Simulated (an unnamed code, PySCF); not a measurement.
# What PBE and CCSD(T) cost for BrCl

BrCl has 2 atoms, and is taken here with a charge of +1 and with spin multiplicity 2. A run at the CCSD(T)/def2-QZVPP level (159 basis functions) needed 19 s in the unnamed code, on one NVIDIA H100 GPU and 2 threads of an AMD EPYC 7R13 (Zen 3).

Neighbour distances: Br–Cl 2.13 Å. Single points, run with the unnamed code. Settings: unrestricted.

| Method | Basis | Energy (hartree) | Correlation energy (hartree) | Wall time | Hardware | Notes |
| --- | --- | --- | --- | --- | --- | --- |
| PBE-D4 | def2-TZVPP (90 functions) | −3033.38579 | – | 1.7 s | 2 threads, AMD EPYC 7R13 (Zen 3) |  |
| r²SCAN-D4 | def2-TZVPP (90 functions) | −3033.89968 | – | 3.8 s | 2 threads, AMD EPYC 7R13 (Zen 3) |  |
| B3LYP-D4 | def2-TZVPP (90 functions) | −3033.99143 | – | 2.9 s | 2 threads, AMD EPYC 7R13 (Zen 3) |  |
| PBE0-D4 | def2-TZVPP (90 functions) | −3033.49689 | – | 2.1 s | 2 threads, AMD EPYC 7R13 (Zen 3) |  |
| ωB97M-V | def2-TZVPP (90 functions) | −3033.77552 | – | 7.0 s | 2 threads, AMD EPYC 7R13 (Zen 3) |  |
| B2PLYP | def2-TZVPP (90 functions) | −3033.43294 | – | 3.8 s | 2 threads, AMD EPYC 7R13 (Zen 3) | 14 frozen orbitals |
| CCSD(T) | def2-TZVPP (90 functions) | −3032.00454 | −0.48725 | 17 s | 2 threads, AMD EPYC 7R13 (Zen 3) | 14 frozen orbitals |
| CCSD(T) | def2-QZVPP (159 functions) | −3032.38199 | −0.80059 | 19 s | 1 × NVIDIA H100 + 2 threads, AMD EPYC 7R13 (Zen 3) | 14 frozen orbitals |

No ratio to PBE-D4/def2-TZVPP is drawn for the higher levels, because of different hardware or settings or searches for a lower state. A busy host probably lengthened the run of CCSD(T)/def2-QZVPP.

Another geometry was used too. Neighbour distances: Br–Cl 2.07 Å. Single points, run with PySCF 2.14.0 (with in-house routines). Settings: unrestricted; density fitting.

| Method | Basis | Energy (hartree) | Hardware |
| --- | --- | --- | --- |
| PBE-D3(BJ) | ma-def2-TZVP (93 functions) | −3033.38777 | 1 thread, Arm Neoverse V1 |
| r²SCAN-D3(BJ) | def2-TZVP (85 functions) | −3033.90177 | 1 thread, Arm Neoverse N1 |
| HSE06 | ma-def2-TZVP (93 functions) | −3033.50025 | 1 thread, Arm Neoverse V1 |

The CCSD(T)/def2-QZVPP run was launched with `dft run in.yaml --threads 2 --pin off --events-out ev --progress --plain --max-ram 32768MiB --backend cuda --devices 0, --max-vram 18GiB`.

Times are wall-clock times, each measured once on a shared host, where other jobs can slow it. Other jobs may have used the GPU too. The times of the unnamed code are those of a development build of December 2026. Unless noted, its times include a search for a lower state from other starts. Results belong to these settings; their convergence is not shown here.
